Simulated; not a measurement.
# The cost of calculations on In2Ga3As5

The system is a crystal of composition In2Ga3As5. A run at the r²SCAN level (10 atoms, 12×12×12 k mesh) needed 14 min, on 4 threads of an Intel Xeon Platinum 8259CL (Cascade Lake).

Cell: 10 atoms, space group I-4m2, edges of 15.183 Å, angles of 164.2°, 164.2° and 22.4°, 26.00 Å³ per atom. Single points with forces and stress, computed with an electronic-structure code. Settings: no spin polarisation. Hardware for each run: 4 threads of an Intel Xeon Platinum 8259CL (Cascade Lake).

| Method | Basis | k mesh | Gap (eV) | Pressure (GPa) | Largest force (eV/Å) | Wall time | Notes |
| --- | --- | --- | --- | --- | --- | --- | --- |
| PBE | PAW, 420 eV | 6×6×6 | none | 0.0 | 0.005 | 17 s |  |
| r²SCAN | PAW, 500 eV | 12×12×12 | 0.16 | −2.4 | 0.003 | 14 min | also bands on a path, DOS, Bader charges, populations and fields on a grid |

No cost ratio is given, since the runs differ in settings.

The r²SCAN run was launched with `dft run input.yaml --threads 4 --pin off --max-ram 8192MiB --backend cpu --events-out ev --progress --plain --runs-dir out`.

Times are wall-clock times, each measured once on a host shared with other jobs, which makes it rough. The program was a development build of December 2026, and later builds may differ in speed. Gaps are read on the k mesh, which can miss the band edges. The results hold for the settings shown, and need not be converged.
